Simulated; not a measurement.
# Timings for BGeHCl: PBE, CCSDT(Q) and more

BGeHCl has 4 atoms, and is taken here with a charge of +1 and with spin multiplicity 5, which need not be its ground state. A run at the CCSDT(Q)/cc-pVDZ level (64 basis functions) needed 3.6 min, on 1 thread of an Intel Xeon at 2.5 GHz.

Neighbour distances: Ge–Cl 2.15 Å, B–Ge 1.91 Å, Ge–H 1.53 Å. Single points, run with an electronic-structure code. Settings: cc-pVDZ (64 functions). Each run used 1 thread of an Intel Xeon at 2.5 GHz.

| Method | Energy (hartree) | Correlation energy (hartree) | Wall time | Notes |
| --- | --- | --- | --- | --- |
| PBE | −2561.52146 | – | 12 s | unrestricted |
| B97M-V | −2561.56159 | – | 33 s | unrestricted |
| r²SCAN | −2562.01138 | – | 24 s | unrestricted |
| HF | −2559.60875 | – | 22 s | unrestricted |
| B3LYP | −2562.11527 | – | 9.0 s | unrestricted |
| PBE0 | −2561.61056 | – | 12 s | unrestricted |
| ωB97M-V | −2561.89404 | – | 34 s | unrestricted |
| B2PLYP | −2561.45719 | – | 13 s | 20 frozen orbitals; unrestricted |
| MP2 | −2559.84521 | −0.24309 | 61 s | 15 frozen orbitals; restricted open-shell; also forces |
| RPA@PBE | −2560.00776 | −0.45862 | 15 s | 20 frozen orbitals; unrestricted |
| CCSD(T) | −2559.87540 | −0.26665 | 66 s | 20 frozen orbitals; unrestricted |
| CCSDT(Q) | −2559.87837 | −0.26961 | 3.6 min | 20 frozen orbitals; unrestricted |

No ratio to PBE is drawn for the higher levels, because of different settings or searches for a lower state. CCSDT(Q) lies 2.97 millihartree below CCSD(T). A busy host probably lengthened the run of HF.

The CCSDT(Q) run was launched with `dft run in.yaml --threads 1 --pin off --events-out ev --progress --plain --max-ram 2393MiB`.

Each time is the wall time of a single run on a host shared with other jobs, which makes it rough. The program was a development build of December 2026, and later builds may differ in speed. Unless noted, its times include a search for a lower state from other starts. The results hold for the settings shown, and need not be converged.
